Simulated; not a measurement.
# Timings for Al2Se3: PBE, CCSD(T) and more

Al2Se3 has 5 atoms, and is taken here with a charge of +1 and with spin multiplicity 2. A run at the CCSD(T)/def2-SVP level (132 basis functions) needed 62 s, on 4 threads of an Arm Neoverse V2, building on an earlier run. Every run below took under five minutes.

Neighbour distances: Al–Se 2.21 to 2.43 Å, Al–Al 2.76 Å. Single points, run with an electronic-structure code. Settings: unrestricted; no search from other starts. Hardware for each run: 4 threads of an Arm Neoverse V2.

| Method | Basis | Energy (hartree) | Correlation energy (hartree) | Wall time | Notes |
| --- | --- | --- | --- | --- | --- |
| PBE-D4 | def2-TZVP (218 functions) | −7688.08999 | – | 7.5 s | started from an earlier run |
| r²SCAN-D4 | def2-TZVP (218 functions) | −7689.34351 | – | 37 s | started from an earlier run |
| PBE0-D4 | def2-TZVP (218 functions) | −7688.35634 | – | 21 s |  |
| CCSD(T) | def2-SVP (132 functions) | −7683.04179 | −0.80154 | 62 s | 37 frozen orbitals; started from an earlier run |

No ratio to PBE-D4/def2-TZVP is drawn for r²SCAN-D4/def2-TZVP, PBE0-D4/def2-TZVP or CCSD(T)/def2-SVP, because of different settings or a start from an earlier run.

The CCSD(T)/def2-SVP run was launched with `dft run in.yaml --threads 4 --pin off --events-out ev --progress --plain --max-ram 4787MiB`.

Each time is the wall time of a single run on a shared host, where other jobs can slow it. The program was a development build of December 2026, and later builds may differ in speed. Results belong to these settings; their convergence is not shown here.
